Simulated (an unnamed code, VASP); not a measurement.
Timings for KAgF2: PBE, G₀W₀@r²SCAN and more

The system is a crystal of composition KAgF2. A run at the G₀W₀@r²SCAN level (4 atoms, 4×4×4 k mesh) needed 30 min in VASP, with 1 MPI rank on an Intel Xeon.

Cell: 4 atoms, space group R-3m, edges of 6.107 Å, angles of 34.8°, 16.54 Å³ per atom. Single points, run with VASP 6.6.1. Settings: a 4×4×4 k mesh; no spin polarisation.

Method       Basis                               Gap (eV)  Pressure (GPa)  Largest force (eV/Å)  Wall time  Hardware                      Notes
PBE          PAW (Ag, F, K_sv), 600 eV           1.75      3.1             0.058                 58 s       1 MPI rank, Intel Xeon        also forces and stress
r²SCAN       PAW (Ag, F, K_sv), 660 eV           2.17      0.0             0.006                 4.9 min    1 MPI rank, Intel Xeon        also forces, stress and fields on a grid
HSE06        PAW (Ag, F, K_sv), 520 eV           3.69      2.1             0.057                 1.7 h      1 MPI rank, AMD EPYC (Zen 5)  also forces and stress
G₀W₀@r²SCAN  PAW (Ag_GW, F_GW, K_sv_GW), 500 eV  4.89      –               –                     30 min     1 MPI rank, Intel Xeon        190 bands; screening to 60 eV; PRECFOCK = Fast

No ratio to PBE is drawn for r²SCAN, HSE06 or G₀W₀@r²SCAN, since the runs differ in hardware or settings. The 4.89 eV of G₀W₀@r²SCAN is a quasiparticle gap; its starting point has 2.18 eV. The times of r²SCAN and HSE06 include a first step with PBE, which took 73 s and 36 s. Of the 30 min for G₀W₀@r²SCAN, the GW step itself took 21 min.

The cell is the same as above. Single points with forces and stress, computed with the unnamed code. Settings: no spin polarisation.

Method  Basis        k mesh  Gap (eV)  Pressure (GPa)  Largest force (eV/Å)  Notes
PBE     PAW, 420 eV  8×8×8   1.77      3.2             0.084                 also bands on a path
r²SCAN  PAW, 500 eV  6×6×6   2.24      0.0             0.001
HSE06   PAW, 420 eV  4×4×4   3.74      2.1             0.078                 also bands on a path

No ratio to PBE is drawn for r²SCAN or HSE06, since the runs differ in hardware or settings.

Each step of the G₀W₀@r²SCAN run was launched with:
    mpirun -np 1 vasp_std > vasp.out

Times are wall-clock times, each measured once on a shared host, where other jobs can slow it. The unnamed code was a development build of December 2026. Gaps are read on the k mesh, which can miss the band edges. Results belong to these settings; their convergence is not shown here.
